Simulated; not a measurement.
# BiAs3Te at 2 levels of theory: results, times and hardware

The system is a crystal of composition BiAs3Te. A run at the r²SCAN level (5 atoms, 6×6×6 k mesh) needed 62 s, on 1 thread of an Intel Xeon Platinum 8488C (Sapphire Rapids).

Starting cell: 5 atoms, space group Pm, edges of 5.318, 5.396 and 5.390 Å, angles of 90°, 116.4° and 90°, 27.71 Å³ per atom. Relaxation of cell and atoms, computed with an electronic-structure code. Settings: plane waves to 420 eV with PAW; a 6×6×6 k mesh; no spin polarisation. PBE took 14 min on 1 thread of an Intel Xeon Platinum 8488C (Sapphire Rapids). Result: relaxed volume 28.92 Å³/atom, no gap.

Another cell: 5 atoms, space group Pm, edges of 5.615, 4.792 and 6.176 Å, angles of 90°, 119.5° and 90°, 28.92 Å³ per atom. Single point with forces and stress, run with an electronic-structure code. Settings: plane waves to 500 eV with PAW; a 6×6×6 k mesh; no spin polarisation. r²SCAN took 62 s on 1 thread of an Intel Xeon Platinum 8488C (Sapphire Rapids). Result: no gap, pressure −1.1 GPa, largest force 0.244 eV/Å.

The r²SCAN run was launched with `dft run input.yaml --threads 1 --pin off --max-ram 2560MiB --backend cpu --events-out ev --progress --plain --runs-dir out`.

Each time is the wall time of a single run on a host shared with other jobs, which makes it rough. The program was a development build of December 2026, and later builds may differ in speed. The results hold for the settings shown, and need not be converged.
